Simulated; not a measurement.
How long does HSE06 take for Ga32Sb31?

The system is a supercell of composition Ga32Sb31 with a charge of −2 per cell. A run at the HSE06 level (63 atoms, 1×1×1 shifted k mesh) needed 3.2 min, on one NVIDIA GB300 GPU and 8 threads of an Arm Neoverse V2. Every run below took under five minutes.

Cell: 63 atoms, edges of 12.227 Å, angles of 90°, 29.01 Å³ per atom. Single point with forces, populations and analysis of states, computed with an electronic-structure code. Settings: plane waves to 420 eV with PAW; a 1×1×1 shifted k mesh; spin-polarised; symmetry off. HSE06 took 3.2 min on one NVIDIA GB300 GPU and 8 threads of an Arm Neoverse V2. Result: largest force 0.361 eV/Å.

At one k point in this cell, the results of HSE06 may be off.

Starting cell: 63 atoms, edges of 12.227 Å, angles of 90°, 29.01 Å³ per atom. Its atoms' positions may differ from those above. Relaxation of the atoms, computed with an electronic-structure code. Further output: populations. Settings: plane waves to 420 eV with PAW; a 1×1×1 shifted k mesh; spin-polarised; symmetry off. PBEsol took 33 s on one NVIDIA GB300 GPU and 8 threads of an Arm Neoverse V2. Result: gap 0.09 eV, net moment 0.97 μB.

The HSE06 run was launched with:
    dft run in.yaml --threads 8 --pin off --max-ram 118750MiB --runs-dir r --events-out ev --progress --plain --backend cuda --devices 0,

Times are wall-clock times, each measured once on a shared host, where other jobs can slow it. Other jobs may have used the GPU too. The times of the program are those of a development build of December 2026. With spin, its times can include a search for a lower state. Gaps lie between the cell's highest filled and lowest empty level on the k mesh. Results belong to these settings; their convergence is not shown here.
